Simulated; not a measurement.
# Timings for Hf33O64: PBEsol and HSE06

The system is a supercell of composition Hf33O64 with a charge of +1 per cell. A run at the HSE06 level (97 atoms, 1×1×1 shifted k mesh) needed 3.0 min, on one NVIDIA GB300 GPU and 8 threads of an Arm Neoverse V2.

Cell: 97 atoms, edges of 10.457, 10.035 and 10.083 Å, angles of 90°, 10.91 Å³ per atom. Single point with forces, populations and analysis of states, run with an electronic-structure code. Settings: plane waves to 420 eV with PAW; a 1×1×1 shifted k mesh; spin-polarised; symmetry off. HSE06 took 3.0 min on one NVIDIA GB300 GPU and 8 threads of an Arm Neoverse V2. Result: gap 1.34 eV, largest force 0.251 eV/Å, net moment 1.00 μB.

Another structure of this composition: 97 atoms, edges of 10.192, 10.353 and 10.541 Å, angles of 90°, 99.6° and 90°, 11.31 Å³ per atom. Single point with forces and populations, computed with an electronic-structure code. Settings: plane waves to 420 eV with PAW; a 2×2×2 shifted k mesh; spin-polarised. PBEsol took 17 s on one NVIDIA H100 GPU and 5 threads of an AMD EPYC 7R13 (Zen 3). Result: gap 0.50 eV, largest force 0.016 eV/Å, net moment 1.00 μB.

The HSE06 run was launched with `dft run in.yaml --threads 8 --pin off --max-ram 118750MiB --runs-dir r --events-out ev --progress --plain --backend cuda --devices 0,`.

Times are wall-clock times, each measured once on a host shared with other jobs, which makes it rough. Other jobs may have used the GPU too. The program was a development build of December 2026, and later builds may differ in speed. With spin, its times can include a search for a lower state. Gaps lie between the cell's highest filled and lowest empty level on the k mesh. The results hold for the settings shown, and need not be converged.
